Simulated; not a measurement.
# What PBE and CCSD(T) cost for C2H9AlSi2

C2H9AlSi2 has 14 atoms, and is taken here as neutral and with spin multiplicity 1. A run at the CCSD(T)/def2-TZVPP level (314 basis functions) took 17 min, on 4 threads of an Arm Neoverse V1.

Neighbour distances include: Si–Si 2.33 Å, Al–Si 2.43 Å, Si–C 1.88 Å, Al–C 2.34 Å. Single points, run with an electronic-structure code. Each one ran with 4 threads of an Arm Neoverse V1.

| Method | Basis | Energy (hartree) | Correlation energy (hartree) | HOMO–LUMO gap (eV) | Dipole (D) | Wall time | Notes |
| --- | --- | --- | --- | --- | --- | --- | --- |
| PBE-D4 | def2-TZVPP (314 functions) | −902.50381 | – | 3.45 | 1.26 | 4.0 s | also forces |
| r²SCAN-D4 | def2-TZVPP (314 functions) | −902.92012 | – | 3.76 | 1.33 | 7.5 s | also forces |
| PBE0-D4 | def2-TZVPP (314 functions) | −902.59782 | – | 5.21 | – | 5.5 s |  |
| ωB97M-V | def2-TZVPP (314 functions) | −902.92642 | – | 9.01 | 1.35 | 20 s | also forces |
| ωB97X-V | def2-TZVPP (314 functions) | −902.89220 | – | 9.34 | – | 14 s |  |
| B2PLYP | def2-TZVPP (314 functions) | −902.60294 | – | – | – | 9.5 s | 17 frozen orbitals |
| MP2 | def2-QZVPP (594 functions) | −901.50347 | −0.71345 | – | – | 41 s | 17 frozen orbitals |
| CCSD(T) | def2-TZVPP (314 functions) | −901.53408 | −0.77211 | – | – | 17 min | 17 frozen orbitals |

On like hardware and at like settings, r²SCAN-D4/def2-TZVPP took about 1.9 times as long as PBE-D4/def2-TZVPP, and ωB97M-V/def2-TZVPP about 5.1 times. No ratio to PBE-D4/def2-TZVPP is drawn for the other higher levels, since the runs differ in settings.

The CCSD(T)/def2-TZVPP run was launched with `dft run in.yaml --threads 4 --pin off --events-out ev --progress --plain --max-ram 10444MiB`.

Times are wall-clock times, each measured once on a shared host, where other jobs can slow it. The times of the program are those of a development build of December 2026. Unless noted, its times include a search for a lower state from other starts. Results belong to these settings; their convergence is not shown here.
